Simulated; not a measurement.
# Timings for Sn3As: PBE and r²SCAN

The system is a crystal of composition Sn3As. A run at the r²SCAN level (4 atoms, 8×8×8 k mesh) needed 29 s, on 1 thread of an Intel Xeon at 2.5 GHz (Skylake/Cascade Lake). Every run below took under five minutes.

Cell: 4 atoms, space group Im-3m, edges of 5.203 Å, angles of 109.5°, 27.10 Å³ per atom. Single points with forces and stress, run with an electronic-structure code. Settings: an 8×8×8 k mesh; no spin polarisation. Hardware for each run: 1 thread of an Intel Xeon at 2.5 GHz (Skylake/Cascade Lake).

| Method | Basis | Gap (eV) | Pressure (GPa) | Wall time | Notes |
| --- | --- | --- | --- | --- | --- |
| PBE | PAW, 420 eV | none | 0.0 | 1.8 min | also bands on a path, DOS, Bader charges, populations and fields on a grid |
| r²SCAN | PAW, 500 eV | none | −1.8 | 29 s |  |

No ratio is drawn from the two times, since the runs differ in settings.

The r²SCAN run was launched with `dft run input.yaml --threads 1 --pin off --max-ram 2560MiB --backend cpu --events-out ev --progress --plain --runs-dir out`.

Times are wall-clock times, each measured once on a shared host, where other jobs can slow it. The program was a development build of December 2026, and later builds may differ in speed. Results belong to these settings; their convergence is not shown here.
